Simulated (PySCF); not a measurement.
C6H13FGe at 2 levels of theory: results, times and hardware

C6H13FGe (SMILES C[CH]1CCC(F)[CH2][GeH2]1) has 21 atoms, and is taken here as neutral and with spin multiplicity 1. An NMR calculation at the PBE0/pcSseg-1 level (225 basis functions) needed 2.0 min in PySCF, on 1 thread of an Intel Xeon at 2.5 GHz.

Neighbour distances include: Ge–C 1.97 Å, C–F 1.39 Å, C–C 1.52 to 1.53 Å, Ge–H 1.54 Å. NMR calculations, computed with PySCF 2.14.0 (with in-house routines). Settings: pcSseg-1 (225 functions); density fitting. Each run used 1 thread of an Intel Xeon at 2.5 GHz.

Method  Mean C shielding (ppm)  Mean H shielding (ppm)  HOMO–LUMO gap (eV)  Wall time  Notes
B97-2   147.7                   29.39                   8.40                1.8 min
PBE0    148.7                   29.22                   8.63                2.0 min    continuum solvent, water

No ratio is drawn from the two times, since the runs differ in settings.

Times are wall-clock times, each measured once on a shared host, where other jobs can slow it. The results hold for the settings shown, and need not be converged.
